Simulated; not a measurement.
The cost of calculations on C4H10F3NSn

C4H10F3NSn (SMILES CC(C)(C)[NH][Sn]([F])([F])[F]) has 19 atoms, and is taken here as neutral and with spin multiplicity 1. A run at the CCSD(T)/def2-TZVPP level (438 basis functions) finished in 65 s, on one NVIDIA H100 GPU and 4 threads of an AMD EPYC 7R13 (Zen 3). Every run below took under five minutes.

Neighbour distances include: Sn–F 1.89 to 1.90 Å, Sn–N 1.98 Å, C–N 1.47 Å, C–C 1.52 to 1.53 Å. Single points, run with an electronic-structure code. Settings: core potential. Each run used one NVIDIA H100 GPU and 4 threads of an AMD EPYC 7R13 (Zen 3).

Method        Basis                       Energy (hartree)  Correlation energy (hartree)  HOMO–LUMO gap (eV)  Dipole (D)  Wall time  Notes
BLYP-D4       def2-TZVPP (438 functions)  −727.21121        –                             3.40                –           3.2 s
revPBE-D4     def2-TZVPP (438 functions)  −727.28216        –                             3.55                –           4.4 s
B97M-V        def2-TZVPP (438 functions)  −727.25900        –                             4.08                –           6.5 s
r²SCAN-D4     def2-TZVPP (438 functions)  −727.20224        –                             4.02                4.86        6.0 s      also forces
CAM-B3LYP-D4  def2-TZVPP (438 functions)  −727.18167        –                             8.31                –           5.5 s
HSE06-D4      def2-TZVPP (438 functions)  −726.80980        –                             5.12                –           3.9 s
PBE0-D4       def2-TZVPP (438 functions)  −726.83721        –                             5.89                –           3.4 s
PBE-QIDH      def2-TZVPP (438 functions)  −726.57092        –                             –                   –           4.7 s      12 frozen orbitals
MP2           def2-QZVPP (838 functions)  −726.10058        −2.33722                      –                   –           9.5 s      12 frozen orbitals
RPA@PBE       def2-TZVPP (438 functions)  −726.67521        −3.06420                      –                   –           6.0 s      12 frozen orbitals
CCSD(T)       def2-TZVPP (438 functions)  −725.82844        −2.09412                      –                   –           65 s       12 frozen orbitals

No ratio to BLYP-D4/def2-TZVPP is drawn for the higher levels, because of different settings or a GPU on a shared host. A busy host probably lengthened the runs of BLYP-D4/def2-TZVPP and revPBE-D4/def2-TZVPP.

The CCSD(T)/def2-TZVPP run was launched with:
    dft run in.yaml --threads 4 --pin off --events-out ev --progress --plain --max-ram 46080MiB --backend cuda --devices 0, --max-vram 37GiB

Times are wall-clock times, each measured once on a shared host, where other jobs can slow it. Other jobs may have used the GPU too. The program was a development build of December 2026, and later builds may differ in speed. Unless noted, its times include a search for a lower state from other starts. The results hold for the settings shown, and need not be converged.
